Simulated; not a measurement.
# The cost of calculations on CH7GaSiZn

CH7GaSiZn has 11 atoms, and is taken here with a charge of +1 and with spin multiplicity 2. A run at the CCSD(T)/def2-TZVPP level (283 basis functions) finished in 27 s, on one NVIDIA H100 GPU and 2 threads of an AMD EPYC 7R13 (Zen 3). Every run below took under a minute.

Neighbour distances include: Zn–Ga 2.45 Å, Zn–C 1.97 Å, Si–C 1.86 Å, Ga–H 1.58 Å. Single points, run with an electronic-structure code. Settings: unrestricted. Each one ran with one NVIDIA H100 GPU and 2 threads of an AMD EPYC 7R13 (Zen 3).

| Method | Basis | Energy (hartree) | Correlation energy (hartree) | Wall time | Notes |
| --- | --- | --- | --- | --- | --- |
| PBE-D4 | def2-TZVPP (283 functions) | −4034.99013 | – | 6.0 s |  |
| r²SCAN-D4 | def2-TZVPP (283 functions) | −4035.67992 | – | 4.3 s |  |
| B3LYP-D4 | def2-TZVPP (283 functions) | −4035.90104 | – | 3.7 s |  |
| PBE0-D4 | def2-TZVPP (283 functions) | −4035.08153 | – | 3.9 s |  |
| ωB97M-V | def2-TZVPP (283 functions) | −4035.48361 | – | 6.5 s |  |
| B2PLYP | def2-TZVPP (283 functions) | −4034.94079 | – | 6.0 s | 24 frozen orbitals |
| MP2 | def2-QZVPP (526 functions) | −4033.05380 | −1.31400 | 16 s | 24 frozen orbitals |
| CCSD(T) | def2-TZVPP (283 functions) | −4032.69391 | −1.04736 | 27 s | 24 frozen orbitals |

No ratio to PBE-D4/def2-TZVPP is drawn for the higher levels, because of different settings or searches for a lower state.

The CCSD(T)/def2-TZVPP run was launched with `dft run in.yaml --threads 2 --pin off --events-out ev --progress --plain --max-ram 22528MiB --backend cuda --devices 0, --max-vram 18GiB`.

Times are wall-clock times, each measured once on a host shared with other jobs, which makes it rough. Other jobs may have used the GPU too. The times of the program are those of a development build of December 2026. Unless noted, its times include a search for a lower state from other starts. The results hold for the settings shown, and need not be converged.
